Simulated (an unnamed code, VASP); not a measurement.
NbSi23O48: results and run times by method

The system is a supercell of composition NbSi23O48 with a charge of +1 per cell. A run at the HSE06 level (72 atoms, 1×1×1 k mesh) finished in 66 s in the unnamed code, on 8 threads of an Arm Neoverse V2, building on an earlier run.

Cell: 72 atoms, edges of 10.042, 10.042 and 11.019 Å, angles of 90°, 90° and 120°, 13.36 Å³ per atom. Single points with forces, run with the unnamed code. Settings: a 1×1×1 k mesh; no spin polarisation. Each one ran with 8 threads of an Arm Neoverse V2.

Method  Basis                         Gap (eV)  Largest force (eV/Å)  Wall time  Notes
PBE     PAW (an earlier set), 420 eV  4.05      0.014                 3.1 s      started from an earlier run
r²SCAN  PAW (an earlier set), 500 eV  4.50      0.321                 10 s
HSE06   PAW (an earlier set), 420 eV  5.70      0.473                 66 s       started from an earlier run; also populations and analysis of states

No ratio to PBE is drawn for r²SCAN or HSE06, since the runs differ in settings. From PBE to HSE06 the gap goes from 4.05 to 5.70 eV.

The cell is the same as above. Single points with forces and stress, run with VASP 6.6.1. Settings: plane waves to 520 eV with PAW (Nb_sv, O, Si); a 1×1×1 k mesh; no spin polarisation.

Method  Largest force (eV/Å)  Hardware                                              Notes
PBE     0.044                 1 MPI rank, AMD EPYC (Zen 5)                          also fields on a grid
HSE06   0.502                 1 × NVIDIA H100 + 4 MPI ranks, AMD EPYC 7R13 (Zen 3)  PRECFOCK = Fast

The HSE06 (unnamed code) run was launched with:
    dft run input.yaml --threads 8 --pin off --max-ram 19783MiB --backend cpu --events-out ev --progress --plain --runs-dir out

Each time is the wall time of a single run on a shared host, where other jobs can slow it. The times of the unnamed code are those of a development build of December 2026. Gaps lie between the cell's highest filled and lowest empty level on the k mesh. The 1×1×1 mesh is coarse, and a denser one would cost more. The results hold for the settings shown, and need not be converged.
